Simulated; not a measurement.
# The cost of calculations on CHBTe

CHBTe (SMILES [BH-]1=C=[Te+]1) has 4 atoms, and is taken here as neutral and with spin multiplicity 1. A run at the r²SCAN-D4/def2-SVP level (59 basis functions) finished in 2.6 s, on 1 thread of an Intel Xeon at 2.5 GHz (Skylake/Cascade Lake).

Neighbour distances: C–Te 2.09 Å, B–Te 2.10 Å, B–C 1.50 Å, B–H 1.15 Å. Single points, run with an electronic-structure code. Each one ran with 1 thread of an Intel Xeon at 2.5 GHz (Skylake/Cascade Lake).

| Method | Basis | Energy (hartree) | Wall time | Notes |
| --- | --- | --- | --- | --- |
| r²SCAN-D4 | def2-SVP (59 functions) | −331.44793 | 2.6 s | no search from other starts; core potential |
| HF | STO-3G (38 functions) | −6609.32920 | 1.3 s |  |

No cost ratio is given, since the runs differ in settings.

The r²SCAN-D4/def2-SVP run was launched with `dft run input.yaml --threads 1 --pin off --max-ram 2610MiB --events-out events.jsonl --progress --plain --runs-dir runs`.

Each time is the wall time of a single run on a host shared with other jobs, which makes it rough. The times of the program are those of a development build of December 2026. Unless noted, its times include a search for a lower state from other starts. Results belong to these settings; their convergence is not shown here.
